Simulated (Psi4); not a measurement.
# The cost of calculations on CH2BFN

CH2BFN (SMILES N#C[BH2-]F) has 6 atoms, and is taken here with a charge of −1 and with spin multiplicity 3, which need not be its ground state. A run at the CCSD/6-311+G** level (100 basis functions) finished in 2.9 min in Psi4, on 1 thread of an Intel Xeon 6975P-C (Granite Rapids). Every run below took under five minutes.

Neighbour distances: B–F 1.45 Å, C–N 1.16 Å, B–C 1.57 Å, B–H 1.22 Å. Single points, computed with Psi4 1.11. Settings: 6-311+G** (100 functions); unrestricted.

| Method | Energy (hartree) | Correlation energy (hartree) | Wall time | Hardware | Notes |
| --- | --- | --- | --- | --- | --- |
| HF | −217.53153 | – | 5.1 s | 1 thread, Intel Xeon 6975P-C (Granite Rapids) |  |
| ωB97M-V | −218.63035 | – | 2.6 min | 1 thread, AMD EPYC 9R45 (Zen 5) |  |
| B2PLYP | −218.52347 | – | 30 s | 1 thread, AMD EPYC 9R45 (Zen 5) | 4 frozen orbitals; density fitting for correlation |
| MP2 | −218.13091 | −0.59938 | 8.1 s | 1 thread, Intel Xeon 6975P-C (Granite Rapids) | 4 frozen orbitals |
| CCSD | −218.15629 | −0.62477 | 2.9 min | 1 thread, Intel Xeon 6975P-C (Granite Rapids) | 4 frozen orbitals |

No ratio to HF is drawn for the higher levels, since the runs differ in hardware or settings. The highest filled level lies above zero in at least one run, where the extra charge is then held only by the finite basis. MP2 gives 96 % of the correlation energy of CCSD. The T1 diagnostic reaches 0.068, so coupled cluster is less dependable here than usual.

The CCSD run was launched with `python run.py`.

Times are wall-clock times, each measured once on a host shared with other jobs, which makes it rough. Results belong to these settings; their convergence is not shown here.
